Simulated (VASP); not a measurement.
SrFe5 at 2 levels of theory: results, times and hardware

The system is a crystal of composition SrFe5. A relaxation of cell and atoms at the r²SCAN level (6 atoms, 4×4×4 k mesh) finished in 72 min in VASP, with 1 MPI rank on an AMD EPYC 7R13 (Zen 3).

Starting cell: 6 atoms, space group P6/mmm, edges of 4.971, 4.971 and 4.159 Å, angles of 90°, 90° and 60°, 14.83 Å³ per atom. Relaxations of cell and atoms, computed with VASP 6.6.1. Settings: a 4×4×4 k mesh; no spin polarisation. Each run used 1 MPI rank on an AMD EPYC 7R13 (Zen 3).

Method  Basis                    Relaxed volume (Å³/atom)  Gap (eV)  Wall time
revPBE  PAW (Fe, Sr_sv), 600 eV  14.44                     none      15 min
r²SCAN  PAW (Fe, Sr_sv), 660 eV  13.99                     none      72 min

No ratio is drawn from the two times, since the runs differ in settings. The time of r²SCAN includes a first relaxation with PBE, which took 11 min. A busy host probably lengthened the run of revPBE.

Each step of the r²SCAN run was launched with:
    mpirun -np 1 vasp_std > vasp.out

Each time is the wall time of a single run on a shared host, where other jobs can slow it. Results belong to these settings; their convergence is not shown here.
